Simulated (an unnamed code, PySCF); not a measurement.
How long does CCSD(T) take for Li3H3O3?

Li3H3O3 has 9 atoms, and is taken here as neutral and with spin multiplicity 1. A run at the CCSD(T)/def2-TZVPP level (192 basis functions) took 58 s in the unnamed code, on 4 threads of an Arm Neoverse V1, building on an earlier run.

Neighbour distances: Li–O 1.76 Å, Li–Li 2.78 Å, O–H 0.96 Å. Single points, run with the unnamed code. Settings: no search from other starts; started from an earlier run. Hardware for each run: 4 threads of an Arm Neoverse V1.

Method     Basis                       Energy (hartree)  Correlation energy (hartree)  HOMO–LUMO gap (eV)  Wall time  Notes
LDA        def2-TZVP (153 functions)   −248.37164        –                             4.86                0.60 s
PBE-D4     def2-TZVP (153 functions)   −250.10169        –                             4.68                1.0 s
r²SCAN-D4  def2-TZVP (153 functions)   −250.28152        –                             5.58                1.9 s
HSE06-D4   def2-TZVP (153 functions)   −250.09498        –                             6.17                1.2 s
LC-ωPBE    def2-TZVP (153 functions)   −250.24294        –                             11.17               1.2 s
PBE0-D4    def2-TZVP (153 functions)   −250.10841        –                             6.89                1.1 s
PBE-QIDH   def2-TZVP (153 functions)   −250.08718        –                             –                   2.1 s      3 frozen orbitals
MP2        def2-TZVP (153 functions)   −249.92517        −0.88201                      –                   0.85 s     3 frozen orbitals
RPA@PBE    def2-TZVP (153 functions)   −250.38062        −1.37690                      –                   2.2 s      3 frozen orbitals
CCSD(T)    def2-TZVPP (192 functions)  −249.98996        −0.94160                      –                   58 s       3 frozen orbitals

No ratio to PBE-D4/def2-TZVP is drawn for the higher levels, because of different settings or a start from an earlier run.

Another geometry was used too. Neighbour distances: Li–O 1.77 Å, Li–Li 2.80 Å, O–H 0.95 Å. Single points, computed with PySCF 2.14.0. Each one ran with 1 thread of an Intel Xeon at 2.5 GHz (Skylake/Cascade Lake).

Method       Basis                  Energy (hartree)  Correlation energy (hartree)  HOMO–LUMO gap (eV)  Notes
G₀W₀@M06-2X  pcJ-1 (144 functions)  –                 –                             10.82               density fitting with def2-universal-jkfit
CCSD(T)      4-31G (60 functions)   −249.23872        −0.42388                      –                   3 frozen orbitals; sfX2C

The GW gap is that between quasiparticle levels.

The CCSD(T)/def2-TZVPP run was launched with:
    dft run in.yaml --threads 4 --pin off --events-out ev --progress --plain --max-ram 3916MiB

Each time is the wall time of a single run on a shared host, where other jobs can slow it. The times of the unnamed code are those of a development build of December 2026. The results hold for the settings shown, and need not be converged.
